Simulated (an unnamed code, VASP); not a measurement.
# The cost of calculations on BePtTe3

The system is a crystal of composition BePtTe3. A relaxation of cell and atoms at the r²SCAN+rVV10 level (5 atoms, 4×4×4 k mesh) took 16 min in VASP, with 1 MPI rank on an Intel Xeon.

Starting cell: 5 atoms, space group Pm-3m, edges of 5.237 Å, angles of 90°, 28.73 Å³ per atom. Relaxation of cell and atoms, computed with VASP 6.6.1. Settings: plane waves to 660 eV with PAW (Be, Pt, Te); a 4×4×4 k mesh; no spin polarisation. r²SCAN+rVV10 took 16 min with 1 MPI rank on an Intel Xeon. Result: relaxed volume 29.49 Å³/atom, no gap.

The time of r²SCAN+rVV10 includes a first relaxation with PBE, which took 99 s.

Starting cell: 10 atoms, space group P1, edges of 5.315, 10.477 and 5.247 Å, angles of 89.8°, 91° and 88.5°, 29.20 Å³ per atom. Relaxation of cell and atoms, computed with the unnamed code. Settings: plane waves to 420 eV with PAW; a 4×2×4 k mesh; no spin polarisation; PBEsol. Result: relaxed volume 24.11 Å³/atom, no gap.

Each step of the r²SCAN+rVV10 run was launched with `mpirun -np 1 vasp_std > vasp.out`.

Each time is the wall time of a single run on a host shared with other jobs, which makes it rough. The unnamed code was a development build of December 2026. Results belong to these settings; their convergence is not shown here.
